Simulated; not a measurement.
# Timings for C2H3InNa: HF and r²SCAN

C2H3InNa has 7 atoms, and is taken here as neutral and with spin multiplicity 2. A run at the r²SCAN-D4/def2-SVP level (84 basis functions) took 7.2 s, on 2 threads of an Arm Neoverse V1.

Neighbour distances include: Na–In 2.00 Å, In–C 1.58 to 1.62 Å, Na–C 2.25 Å, In–H 1.35 to 1.40 Å. Single points, computed with an electronic-structure code. Settings: unrestricted. Each run used 2 threads of an Arm Neoverse V1.

| Method | Basis | Energy (hartree) | Wall time | Notes |
| --- | --- | --- | --- | --- |
| r²SCAN-D4 | def2-SVP (84 functions) | −429.13817 | 7.2 s | no search from other starts; core potential |
| HF | STO-3G (49 functions) | −5918.26711 | 3.9 s |  |

No ratio is drawn from the two times, since the runs differ in settings. ⟨S²⟩ of the unrestricted determinant reaches 2.73, against 0.75 for a pure spin state.

The r²SCAN-D4/def2-SVP run was launched with `dft run input.yaml --threads 2 --pin off --max-ram 4350MiB --events-out events.jsonl --progress --plain --runs-dir runs`.

Each time is the wall time of a single run on a host shared with other jobs, which makes it rough. The times of the program are those of a development build of December 2026. Unless noted, its times include a search for a lower state from other starts. The results hold for the settings shown, and need not be converged.
